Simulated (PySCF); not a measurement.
# What PBE and ωB97X cost for C7H11O2Yb

C7H11O2Yb has 21 atoms, and is taken here as neutral and with spin multiplicity 1. A run at the ωB97X level (214 basis functions) needed 27 s in PySCF, on 4 threads of an Arm Neoverse V1, building on an earlier run. Every run below took under a minute.

Neighbour distances include: Yb–O 2.00 Å, Yb–C 2.63 to 2.64 Å, C–O 1.38 Å, C–C 1.41 to 1.42 Å. Single points with forces, run with PySCF 2.14.0. Settings: Yb lcecp-1-SVP with ECP59, C def2-SVP, H def2-SVP, O def2-SVP (214 functions); density fitting; 13 f electrons in the core, outside the multiplicity; started from an earlier run. Each one ran with 4 threads of an Arm Neoverse V1.
- PBE: 20 s; energy −462.53053 hartree, HOMO–LUMO gap 3.37 eV, dipole 0.28 D
- ωB97X: 27 s; energy −462.94590 hartree, HOMO–LUMO gap 9.39 eV, dipole 0.24 D

No ratio is drawn from the two times, because of a start from an earlier run.

The ωB97X run was launched with `OMP_NUM_THREADS=4 python run.py`.

Each time is the wall time of a single run on a host shared with other jobs, which makes it rough. Results belong to these settings; their convergence is not shown here.
